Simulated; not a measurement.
Timings for C12H8O3S2: PBE, HSE06 and more

C12H8O3S2 has 25 atoms, and is taken here with a charge of −1 and with spin multiplicity 2. A run at the HSE06-D4/def2-TZVP level (587 basis functions) needed 10 s, on one NVIDIA H100 GPU and 2 threads of an AMD EPYC 7R13 (Zen 3), building on an earlier run. Every run below took under a minute.

Neighbour distances include: C–S 1.75 Å, C–O 1.37 Å, C–C 1.38 to 1.43 Å, S–H 1.37 Å. Single points, computed with an electronic-structure code. Settings: def2-TZVP (587 functions); unrestricted; no search from other starts; density fitting. Each one ran with one NVIDIA H100 GPU and 2 threads of an AMD EPYC 7R13 (Zen 3).

Method    Energy (hartree)  Wall time  Notes
PBE-D4    −1483.29566       18 s       started from an earlier run
HSE06-D4  −1483.31437       10 s       started from an earlier run
PBE0-D4   −1483.36393       17 s

No ratio to PBE-D4 is drawn for HSE06-D4 or PBE0-D4, because of different settings or a start from an earlier run. The highest filled level lies above zero in at least one run, where the extra charge is then held only by the finite basis.

The HSE06-D4 run was launched with:
    dft run in.yaml --threads 2 --pin off --events-out ev --progress --plain --max-ram 32768MiB --backend cuda --devices 0, --max-vram 18GiB

Times are wall-clock times, each measured once on a host shared with other jobs, which makes it rough. Other jobs may have used the GPU too. The program was a development build of December 2026, and later builds may differ in speed. Results belong to these settings; their convergence is not shown here.
